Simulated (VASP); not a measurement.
# MgF2: results and run times by method

The system is a crystal of composition MgF2. A run at the G₀W₀+BSE@LDA level (3 atoms, 3×4×4 k mesh) needed 3.4 min in VASP, with 1 MPI rank on an Intel Xeon Platinum 8375C (Ice Lake).

Cell: 3 atoms, space group Amm2, edges of 3.245, 3.771 and 3.771 Å, angles of 44.1°, 90° and 90°, 10.70 Å³ per atom. Single points, computed with VASP 6.6.1. Settings: plane waves to 500 eV with PAW (F_GW, Mg_GW); no spin polarisation.

| Method | k mesh | Gap (eV) | Lowest direct exciton (eV) | Largest force (eV/Å) | Wall time | Hardware | Notes |
| --- | --- | --- | --- | --- | --- | --- | --- |
| PBE | 4×5×5 | 5.62 | – | 0.033 | 11 s | 1 MPI rank, AMD EPYC 7R13 (Zen 3) | also forces and stress |
| G₀W₀@PBE | 3×4×4 | 9.80 | – | – | 1.7 min | 1 MPI rank, AMD EPYC 9R45 (Zen 5) | 150 bands; screening to 120 eV; PRECFOCK = Fast |
| evGW@LDA | 4×5×5 | 11.45 | – | – | 28 min | 1 MPI rank, AMD EPYC 7R13 (Zen 3) | 116 bands; screening to 100 eV; 4 iterations; PRECFOCK = Fast |
| G₀W₀+BSE@LDA | 3×4×4 | 9.77 | 8.36 | – | 3.4 min | 1 MPI rank, Intel Xeon Platinum 8375C (Ice Lake) | 103 bands; screening to 120 eV; BSE over 3 filled and 4 empty bands; PRECFOCK = Fast in GW |

No ratio to PBE is drawn for G₀W₀@PBE, evGW@LDA or G₀W₀+BSE@LDA, since the runs differ in hardware or settings. The 9.80 eV of G₀W₀@PBE is a quasiparticle gap; its starting point has 5.77 eV. The exciton of G₀W₀+BSE@LDA is to be compared with that run's direct quasiparticle gap of 10.15 eV. Of the 3.4 min for G₀W₀+BSE@LDA, the GW step itself took 2.4 min and the BSE step took 11 s.

Each step of the G₀W₀+BSE@LDA run was launched with `mpirun -np 1 vasp_std > vasp.out`.

Each time is the wall time of a single run on a host shared with other jobs, which makes it rough. Gaps are read on the k mesh, which can miss the band edges. Results belong to these settings; their convergence is not shown here.
